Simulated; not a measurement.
CH4N2OSi at 2 levels of theory: results, times and hardware

CH4N2OSi (SMILES N#CN[SiH2]O) has 9 atoms, and is taken here as neutral and with spin multiplicity 3, which need not be its ground state. A run at the B97/aug-cc-pVTZ level (326 basis functions) needed 27 s, on 2 threads of an AMD EPYC 9R45 (Zen 5). Every run below took under a minute.

Neighbour distances include: Si–O 1.63 Å, Si–N 1.75 Å, C–N 1.16 to 1.33 Å, Si–H 1.47 to 1.48 Å. Single points, run with an electronic-structure code. Settings: unrestricted. Hardware for each run: 2 threads of an AMD EPYC 9R45 (Zen 5).

Method   Basis                        Energy (hartree)  Dipole (D)  Wall time  Notes
B97      aug-cc-pVTZ (326 functions)  −514.54962        1.86        27 s       also forces
revPBE0  aug-cc-pVDZ (155 functions)  −514.42278        –           1.7 s      no search from other starts; density fitting

No cost ratio is given, since the runs differ in settings.

The B97/aug-cc-pVTZ run was launched with:
    dft run in.yaml --threads 2 --pin off --events-out ev --progress --plain --max-ram 4352MiB

Times are wall-clock times, each measured once on a host shared with other jobs, which makes it rough. The program was a development build of December 2026, and later builds may differ in speed. Unless noted, its times include a search for a lower state from other starts. Results belong to these settings; their convergence is not shown here.
